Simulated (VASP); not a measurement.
# What PBE and r²SCAN cost for Sn2F

The system is a crystal of composition Sn2F. A run at the r²SCAN level (6 atoms, 8×8×8 k mesh) needed 17 min in VASP, with 1 MPI rank on an AMD EPYC (Zen 5).

Cell: 6 atoms, space group Fd-3m, edges of 6.004 Å, angles of 60°, 25.50 Å³ per atom. Single points, computed with VASP 6.6.1. Settings: an 8×8×8 k mesh; no spin polarisation.

| Method | Basis | Gap (eV) | Pressure (GPa) | Wall time | Hardware | Notes |
| --- | --- | --- | --- | --- | --- | --- |
| PBE | PAW (F, Sn_d), 600 eV | none | −0.1 | 3.1 min | 1 MPI rank, Intel Xeon | also fields on a grid |
| r²SCAN | PAW (F, Sn_d), 660 eV | none | −2.0 | 17 min | 1 MPI rank, AMD EPYC (Zen 5) |  |

No ratio is drawn from the two times, since the runs differ in hardware and settings. The time of r²SCAN includes a first step with PBE, which took 3.9 min.

Each step of the r²SCAN run was launched with `mpirun -np 1 vasp_std > vasp.out`.

Each time is the wall time of a single run on a shared host, where other jobs can slow it. Results belong to these settings; their convergence is not shown here.
